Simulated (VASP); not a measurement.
Timings for Cd3C2: PBE and r²SCAN

The system is a crystal of composition Cd3C2. A run at the r²SCAN level (5 atoms, 6×6×4 k mesh) took 2.8 min in VASP, with 1 MPI rank on an Intel Xeon Platinum 8488C (Sapphire Rapids).

Cell: 5 atoms, space group P-3m1, edges of 3.978, 3.978 and 6.188 Å, angles of 90°, 90° and 120°, 16.96 Å³ per atom. Single points with forces and stress, run with VASP 6.6.1. Settings: a 6×6×4 k mesh.

Method  Basis                Gap (eV)  Pressure (GPa)  Largest force (eV/Å)  Net moment (μB)  Wall time  Hardware                                                 Notes
PBE     PAW (C, Cd), 600 eV  none      −2.5            0.700                 0.53             86 s       1 MPI rank, Intel Xeon                                   spin-polarised; also populations
r²SCAN  PAW (C, Cd), 520 eV  none      −4.9            0.684                 –                2.8 min    1 MPI rank, Intel Xeon Platinum 8488C (Sapphire Rapids)  no spin polarisation

No ratio is drawn from the two times, since the runs differ in hardware and settings. The forces show that the atoms are well away from equilibrium. The time of r²SCAN includes a first step with PBE, which took 29 s.

The starting cell is the same as above. Relaxation of cell and atoms, computed with VASP 6.6.1. Settings: plane waves to 600 eV with PAW (C, Cd); a 6×6×4 k mesh; no spin polarisation. r²SCAN took 13 min with 1 MPI rank on an Intel Xeon 6975P-C (Granite Rapids). Result: relaxed volume 15.87 Å³/atom, no gap.

The time of r²SCAN includes a first step with PBE, which took 20 s.

Each step of the r²SCAN (single point) run was launched with:
    mpirun -np 1 vasp_std > vasp.out

Times are wall-clock times, each measured once on a host shared with other jobs, which makes it rough. The results hold for the settings shown, and need not be converged.
